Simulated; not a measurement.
NiAgSe2 at 3 levels of theory: results, times and hardware

The system is a crystal of composition NiAgSe2. A run at the r²SCAN level (4 atoms, 12×12×12 k mesh) took 2.5 min, on 1 thread of an Arm Neoverse V1. Every run below took under ten minutes.

Cell: 4 atoms, space group R3m, edges of 7.233 Å, angles of 29.2°, 19.87 Å³ per atom. Single points with forces and stress, run with an electronic-structure code. Settings: a 12×12×12 k mesh; no spin polarisation.

Method  Basis        Gap (eV)  Pressure (GPa)  Largest force (eV/Å)  Wall time  Hardware                   Notes
LDA     PAW, 420 eV  none      −7.5            0.188                 7.0 min    1 thread, Arm Neoverse N1  also analysis of states
PBE     PAW, 420 eV  none      0.0             0.045                 66 s       1 thread, Arm Neoverse V1  also populations
r²SCAN  PAW, 500 eV  none      −1.6            0.125                 2.5 min    1 thread, Arm Neoverse V1

No ratio to PBE is drawn for r²SCAN, since the runs differ in settings.

The r²SCAN run was launched with:
    dft run input.yaml --threads 1 --pin off --max-ram 2560MiB --backend cpu --events-out ev --progress --plain --runs-dir out

Times are wall-clock times, each measured once on a host shared with other jobs, which makes it rough. The program was a development build of December 2026, and later builds may differ in speed. Results belong to these settings; their convergence is not shown here.
